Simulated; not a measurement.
# CH4Si2 at 6 levels of theory: results, times and hardware

CH4Si2 has 7 atoms, and is taken here as neutral and with spin multiplicity 1. A run at the CCSD(T)/def2-TZVPP level (171 basis functions) needed 23 s, on 2 threads of an Arm Neoverse V1.

Neighbour distances: Si–C 1.67 to 1.69 Å, Si–H 1.48 Å, H–H 0.75 Å. No bond of normal length joins CH2Si2 and H2, which come within 3.00 Å. Single points, computed with an electronic-structure code. Settings: def2-TZVPP (171 functions). Each run used 2 threads of an Arm Neoverse V1.
- PBE-D4: 1.9 s; energy −619.02522 hartree
- r²SCAN-D4: 4.1 s; energy −619.29208 hartree
- B3LYP-D4: 2.5 s; energy −619.43362 hartree
- PBE0-D4: 2.6 s; energy −619.07580 hartree, HOMO–LUMO gap 3.71 eV
- ωB97M-V: 9.0 s; energy −619.30728 hartree
- CCSD(T) (11 frozen orbitals): 23 s; energy −618.39074 hartree, correlation energy −0.45595 hartree

With matching settings and hardware, r²SCAN-D4 took about 2.2 times as long as PBE-D4, ωB97M-V about 4.8 times and CCSD(T) about 12 times.

The CCSD(T) run was launched with `dft run in.yaml --threads 2 --pin off --events-out ev --progress --plain --max-ram 4352MiB`.

Each time is the wall time of a single run on a shared host, where other jobs can slow it. The program was a development build of December 2026, and later builds may differ in speed. Unless noted, its times include a search for a lower state from other starts. The results hold for the settings shown, and need not be converged.
